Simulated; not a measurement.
# What PBE and r²SCAN cost for Lu2YO4

The system is a crystal of composition Lu2YO4. A run at the r²SCAN level (7 atoms, 12×12×12 k mesh) took 3.0 min, on 1 thread of an Arm Neoverse V2.

Cell: 7 atoms, space group R-3m, edges of 9.079 Å, angles of 23.8°, 15.29 Å³ per atom. Single points with forces and stress, run with an electronic-structure code. Settings: a 12×12×12 k mesh; no spin polarisation. Each run used 1 thread of an Arm Neoverse V2.
- PBE (plane waves to 420 eV with PAW; also bands on a path, DOS, Bader charges, populations and fields on a grid): 5.0 min; no gap, pressure 0.0 GPa, largest force 0.009 eV/Å
- r²SCAN (plane waves to 500 eV with PAW): 3.0 min; no gap, pressure −3.1 GPa, largest force 0.098 eV/Å

No cost ratio is given, since the runs differ in settings.

The r²SCAN run was launched with `dft run input.yaml --threads 1 --pin off --max-ram 2560MiB --backend cpu --events-out ev --progress --plain --runs-dir out`.

Times are wall-clock times, each measured once on a shared host, where other jobs can slow it. The times of the program are those of a development build of December 2026. The results hold for the settings shown, and need not be converged.
